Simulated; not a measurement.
# Timings for AlSiH2O2: HF and r²SCAN

AlSiH2O2 (SMILES O[Si][O][AlH]) has 6 atoms, and is taken here as neutral and with spin multiplicity 2. A run at the r²SCAN-D4/def2-SVP level (74 basis functions) needed 8.1 s, on 1 thread of an AMD EPYC (Zen 3). Every run below took under ten seconds.

Neighbour distances: Si–O 1.62 to 1.64 Å, Al–O 1.67 Å, Al–H 1.60 Å, O–H 0.95 Å. Single points, computed with an electronic-structure code. Settings: unrestricted. Hardware for each run: 1 thread of an AMD EPYC (Zen 3).
- r²SCAN-D4 (def2-SVP, 74 functions; no search from other starts): 8.1 s; energy −683.21708 hartree
- HF (STO-3G, 30 functions): 0.72 s; energy −673.44497 hartree

No ratio is drawn from the two times, since the runs differ in settings.

The r²SCAN-D4/def2-SVP run was launched with `dft run input.yaml --threads 1 --pin off --max-ram 2610MiB --events-out events.jsonl --progress --plain --runs-dir runs`.

Each time is the wall time of a single run on a host shared with other jobs, which makes it rough. The program was a development build of December 2026, and later builds may differ in speed. Unless noted, its times include a search for a lower state from other starts. Results belong to these settings; their convergence is not shown here.
